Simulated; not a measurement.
# Li2Se: results and run times by method

The system is a periodic cell of composition Li2Se. A run at the HSE06 level (96 atoms, 1×1×1 k mesh) took 57 s, on one NVIDIA H100 GPU and 4 threads of an AMD EPYC 7R13 (Zen 3). Every run below took under a minute.

Cell: 96 atoms, space group Fm-3m, edges of 11.895 Å, angles of 90°, 17.53 Å³ per atom. Single points with forces, populations and analysis of states, run with an electronic-structure code. Settings: a 1×1×1 k mesh; no spin polarisation. Each one ran with one NVIDIA H100 GPU and 4 threads of an AMD EPYC 7R13 (Zen 3).
- r²SCAN (plane waves to 500 eV with PAW): 7.6 s; gap 3.46 eV
- HSE06 (plane waves to 420 eV with PAW): 57 s; gap 3.80 eV

No ratio is drawn from the two times, since the runs differ in settings.

The HSE06 run was launched with `dft run in.yaml --threads 4 --pin off --max-ram 42750MiB --runs-dir r --events-out ev --progress --plain --backend cuda --devices 0, --max-vram 37GiB`.

Each time is the wall time of a single run on a host shared with other jobs, which makes it rough. Other jobs may have used the GPU too. The program was a development build of December 2026, and later builds may differ in speed. Gaps are read on the k mesh, which can miss the band edges. Results belong to these settings; their convergence is not shown here.
